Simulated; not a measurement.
# Ru6Al at 4 levels of theory: results, times and hardware

Ru6Al has 7 atoms, and is taken here as neutral and with spin multiplicity 2. A run at the PBE0-D4/def2-TZVP level (277 basis functions) needed 2.5 min, on 4 threads of an Arm Neoverse V2, building on an earlier run. Every run below took under five minutes.

Neighbour distances: Ru–Ru 2.26 to 3.27 Å, Ru–Al 2.38 to 2.57 Å. Single points, run with an electronic-structure code. Settings: def2-TZVP (277 functions); unrestricted; no search from other starts; core potential; started from an earlier run. Hardware for each run: 4 threads of an Arm Neoverse V2.

| Method | Energy (hartree) | Dipole (D) | Wall time | Notes |
| --- | --- | --- | --- | --- |
| LDA | −810.06832 | – | 35 s |  |
| PBE-D4 | −812.05934 | 1.37 | 71 s | also forces |
| r²SCAN-D4 | −812.14545 | – | 3.1 min |  |
| PBE0-D4 | −811.63463 | – | 2.5 min |  |

No ratio to PBE-D4 is drawn for r²SCAN-D4 or PBE0-D4, since the runs differ in settings. ⟨S²⟩ of the unrestricted determinant reaches 3.60, against 0.75 for a pure spin state.

The PBE0-D4 run was launched with `dft run in.yaml --threads 4 --pin off --events-out ev --progress --plain --max-ram 4787MiB`.

Times are wall-clock times, each measured once on a shared host, where other jobs can slow it. The times of the program are those of a development build of December 2026. The results hold for the settings shown, and need not be converged.
